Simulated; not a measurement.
# C3HN: results and run times by method

C3HN (SMILES [C-]#C[C]=N) has 5 atoms, and is taken here with a charge of −1 and with spin multiplicity 2. A run at the CCSD(T)/def2-SVPD level (88 basis functions) finished in 13 s, on 2 threads of an Arm Neoverse V1. Every run below took under a minute.

Neighbour distances: C–N 1.28 Å, C–C 1.29 to 1.35 Å, N–H 1.03 Å. Single points, computed with an electronic-structure code. Settings: unrestricted. Each one ran with 2 threads of an Arm Neoverse V1.

| Method | Basis | Energy (hartree) | Correlation energy (hartree) | Wall time | Notes |
| --- | --- | --- | --- | --- | --- |
| PBE0 | def2-TZVPD (157 functions) | −169.39640 | – | 3.9 s | also forces |
| MP2 | def2-TZVPPD (165 functions) | −169.16757 | −0.60681 | 5.7 s | 4 frozen orbitals |
| CCSD(T) | def2-SVPD (88 functions) | −168.95638 | −0.58554 | 13 s | 4 frozen orbitals |

No ratio to PBE0/def2-TZVPD is drawn for MP2/def2-TZVPPD or CCSD(T)/def2-SVPD, since the runs differ in settings. The highest filled level lies above zero in at least one run, where the extra charge is then held only by the finite basis. ⟨S²⟩ of the unrestricted determinant reaches 1.16, against 0.75 for a pure spin state. The T1 diagnostic reaches 0.050, so coupled cluster is less dependable here than usual.

Another geometry was used too. Neighbour distances: C–N 1.27 Å, C–C 1.28 to 1.30 Å, N–H 1.03 Å. Single point, computed with an electronic-structure code. Settings: def2-SVPD (88 functions); unrestricted; no search from other starts. r²SCAN-D4 took 1.8 s on 2 threads of an Arm Neoverse V1. Result: energy −169.32112 hartree.

The CCSD(T)/def2-SVPD run was launched with `dft run input.yaml --threads 2 --pin off --max-ram 4350MiB --events-out events.jsonl --progress --plain --runs-dir runs`.

Times are wall-clock times, each measured once on a shared host, where other jobs can slow it. The times of the program are those of a development build of December 2026. Unless noted, its times include a search for a lower state from other starts. Results belong to these settings; their convergence is not shown here.
